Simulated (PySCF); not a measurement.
# How long does PBE0 take for C5H13OP?

C5H13OP (SMILES CC(C)(C)PCO) has 20 atoms, and is taken here as neutral and with spin multiplicity 1. An NMR calculation at the PBE0/pcSseg-1 level (191 basis functions) needed 50 s in PySCF, on 1 thread of an Arm Neoverse N1. Every run below took under a minute.

Neighbour distances include: C–P 1.88 to 1.89 Å, C–O 1.41 Å, C–C 1.53 Å, P–H 1.40 Å. NMR calculations with field gradients, run with PySCF 2.14.0 (with in-house routines). Settings: pcSseg-1 (191 functions); density fitting. Each run used 1 thread of an Arm Neoverse N1.

| Method | Mean C shielding (ppm) | Mean H shielding (ppm) | HOMO–LUMO gap (eV) | Wall time |
| --- | --- | --- | --- | --- |
| LDA | 141.7 | 29.30 | 5.26 | 54 s |
| PBE0 | 148.7 | 29.86 | 7.42 | 50 s |

No cost ratio is given, since the runs differ in settings.

Times are wall-clock times, each measured once on a host shared with other jobs, which makes it rough. Results belong to these settings; their convergence is not shown here.
